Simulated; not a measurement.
# Timings for Hf7InO15: PBE, HSE06 and more

The system is a supercell of composition Hf7InO15 with a charge of +1 per cell. A run at the HSE06 level (23 atoms, 1×1×1 shifted k mesh) finished in 28 s, on 8 threads of an AMD EPYC 7R43 (Zen 3). Every run below took under a minute.

Cell: 23 atoms, edges of 7.471, 6.784 and 7.336 Å, angles of 63.8°, 65.7° and 61.7°, 12.35 Å³ per atom. Single points with forces, run with an electronic-structure code. Settings: no spin polarisation. Each one ran with 8 threads of an AMD EPYC 7R43 (Zen 3).
- PBE (plane waves to 420 eV with PAW (an earlier set); 2×2×2 shifted mesh): 6.5 s; gap 3.22 eV, largest force 0.291 eV/Å
- r²SCAN (plane waves to 500 eV with PAW (an earlier set); 1×1×1 shifted mesh): 4.8 s; gap 3.58 eV, largest force 0.184 eV/Å
- HSE06 (plane waves to 420 eV with PAW (an earlier set); 1×1×1 shifted mesh): 28 s; gap 4.68 eV, largest force 0.303 eV/Å

No ratio to PBE is drawn for r²SCAN or HSE06, since the runs differ in settings.

The HSE06 run was launched with `dft run input.yaml --threads 8 --pin off --max-ram 18841MiB --backend cpu --events-out ev --progress --plain --runs-dir out`.

Each time is the wall time of a single run on a shared host, where other jobs can slow it. The times of the program are those of a development build of December 2026. Gaps lie between the cell's highest filled and lowest empty level on the k mesh. The 1×1×1 mesh is coarse, and a denser one would cost more. Results belong to these settings; their convergence is not shown here.
